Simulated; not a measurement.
The cost of calculations on CH9F2NSi2

CH9F2NSi2 has 15 atoms, and is taken here as neutral and with spin multiplicity 1. A run at the CCSD(T)/def2-TZVPP level (334 basis functions) needed 19 s, on one NVIDIA H100 GPU and 5 threads of an AMD EPYC 7R13 (Zen 3). Every run below took under a minute.

Neighbour distances include: Si–F 1.59 to 1.60 Å, Si–N 1.69 Å, Si–C 1.84 Å, Si–H 1.48 to 1.49 Å. No bond of normal length joins CH5F2NSi and SiH4, which come within 2.92 Å. The geometry need not be a minimum. Single points, computed with an electronic-structure code.

Method     Basis                       Energy (hartree)  Correlation energy (hartree)  HOMO–LUMO gap (eV)  Wall time  Hardware                                            Notes
BLYP-D4    def2-TZVPP (334 functions)  −877.22025        –                             –                   22 s       1 × NVIDIA H100 + 5 threads, AMD EPYC 7R13 (Zen 3)
PBE-D4     def2-TZVPP (334 functions)  −876.65058        –                             –                   16 s       1 × NVIDIA H100 + 5 threads, AMD EPYC 7R13 (Zen 3)
B97M-V     def2-TZVPP (334 functions)  −877.04782        –                             –                   16 s       1 × NVIDIA H100 + 5 threads, AMD EPYC 7R13 (Zen 3)
r²SCAN-D4  def2-TZVPP (334 functions)  −877.08523        –                             –                   18 s       1 × NVIDIA H100 + 5 threads, AMD EPYC 7R13 (Zen 3)
HF         STO-3G (47 functions)       −863.73083        –                             –                   0.30 s     5 threads, AMD EPYC 7R13 (Zen 3)
B3LYP-D4   def2-TZVPP (334 functions)  −877.34584        –                             –                   13 s       1 × NVIDIA H100 + 5 threads, AMD EPYC 7R13 (Zen 3)
PBE0-D4    def2-TZVPP (334 functions)  −876.72617        –                             8.73                14 s       1 × NVIDIA H100 + 5 threads, AMD EPYC 7R13 (Zen 3)
ωB97M-V    def2-TZVPP (334 functions)  −877.12652        –                             –                   15 s       1 × NVIDIA H100 + 5 threads, AMD EPYC 7R13 (Zen 3)
PBE-QIDH   def2-TZVPP (334 functions)  −876.52074        –                             –                   14 s       1 × NVIDIA H100 + 5 threads, AMD EPYC 7R13 (Zen 3)  14 frozen orbitals
MP2        def2-QZVPP (638 functions)  −875.92752        −1.24851                      –                   22 s       1 × NVIDIA H100 + 5 threads, AMD EPYC 7R13 (Zen 3)  14 frozen orbitals
RPA@PBE    def2-TZVPP (334 functions)  −876.45866        −1.89051                      –                   12 s       1 × NVIDIA H100 + 5 threads, AMD EPYC 7R13 (Zen 3)  14 frozen orbitals
CCSD(T)    def2-TZVPP (334 functions)  −875.89196        −1.24626                      –                   19 s       1 × NVIDIA H100 + 5 threads, AMD EPYC 7R13 (Zen 3)  14 frozen orbitals

No ratio to PBE-D4/def2-TZVPP is drawn for the higher levels, because of different settings or a GPU on a shared host.

The CCSD(T)/def2-TZVPP run was launched with:
    dft run in.yaml --threads 5 --pin off --events-out ev --progress --plain --max-ram 66560MiB --backend cuda --devices 0, --max-vram 37GiB

Times are wall-clock times, each measured once on a shared host, where other jobs can slow it. Other jobs may have used the GPU too. The times of the program are those of a development build of December 2026. Unless noted, its times include a search for a lower state from other starts. The results hold for the settings shown, and need not be converged.
